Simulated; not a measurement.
CH5O3Sc: results and run times by method

CH5O3Sc (SMILES C[O][Sc]([OH])[OH]) has 10 atoms, and is taken here as neutral and with spin multiplicity 1. A run at the CCSD(T)/def2-TZVPP level (258 basis functions) needed 4.7 min, on 4 threads of an Arm Neoverse V1. Every run below took under five minutes.

Neighbour distances: Sc–O 1.87 Å, C–O 1.38 Å, O–H 0.95 Å, C–H 1.10 Å. Single points, run with an electronic-structure code. Settings: def2-TZVPP (258 functions). Hardware for each run: 4 threads of an Arm Neoverse V1.

Method     Energy (hartree)  Correlation energy (hartree)  HOMO–LUMO gap (eV)  Dipole (D)  Wall time  Notes
BLYP-D4    −1027.78084       –                             3.66                –           2.2 s
revPBE-D4  −1027.62868       –                             3.83                –           2.4 s
B97M-V     −1027.53173       –                             4.30                –           12 s
r²SCAN-D4  −1027.63393       –                             4.41                0.06        5.5 s      also forces
BHLYP-D4   −1027.65518       –                             8.33                –           3.5 s
HSE06-D4   −1027.29873       –                             5.42                –           3.6 s
PBE0-D4    −1027.32012       –                             6.19                –           3.2 s
B2PLYP     −1027.46300       –                             –                   –           6.0 s      9 frozen orbitals
MP2        −1026.64727       −1.20162                      –                   –           3.4 s      9 frozen orbitals
RPA@PBE    −1027.21921       −1.86924                      –                   –           6.5 s      9 frozen orbitals
CCSD(T)    −1026.71749       −1.27185                      –                   –           4.7 min    9 frozen orbitals

On like hardware and at like settings, B2PLYP took about 2.7 times as long as BLYP-D4, RPA@PBE about 2.9 times and CCSD(T) about 130 times. No ratio to BLYP-D4 is drawn for r²SCAN-D4 or MP2, since the runs differ in settings. MP2 gives 94 % of the correlation energy of CCSD(T).

The CCSD(T) run was launched with:
    dft run in.yaml --threads 4 --pin off --events-out ev --progress --plain --max-ram 10444MiB

Times are wall-clock times, each measured once on a shared host, where other jobs can slow it. The program was a development build of December 2026, and later builds may differ in speed. Unless noted, its times include a search for a lower state from other starts. The results hold for the settings shown, and need not be converged.
